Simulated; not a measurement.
# What PBE and r²SCAN cost for In3Ge

The system is a crystal of composition In3Ge. A relaxation of cell and atoms at the r²SCAN level (4 atoms, 6×6×4 k mesh) took 33 s, on 1 thread of a virtual AMD Turin (Zen 5). Every run below took under a minute.

Starting cell: 4 atoms, space group P6/mmm, edges of 4.854, 4.854 and 5.123 Å, angles of 90°, 90° and 120°, 26.13 Å³ per atom. Relaxations of cell and atoms, run with an electronic-structure code. Settings: a 6×6×4 k mesh; no spin polarisation.

| Method | Basis | Relaxed volume (Å³/atom) | Gap (eV) | Wall time | Hardware |
| --- | --- | --- | --- | --- | --- |
| PBE | PAW, 420 eV | 34.94 | none | 45 s | 1 thread, Arm Neoverse V1 |
| r²SCAN | PAW, 500 eV | 31.73 | none | 33 s | 1 thread, virtual AMD Turin (Zen 5) |

No cost ratio is given, since the runs differ in hardware and settings.

The r²SCAN run was launched with `dft run input.yaml --threads 1 --pin off --max-ram 3072MiB --backend cpu --events-out ev --progress --plain --runs-dir out`.

Each time is the wall time of a single run on a host shared with other jobs, which makes it rough. The times of the program are those of a development build of December 2026. The results hold for the settings shown, and need not be converged.
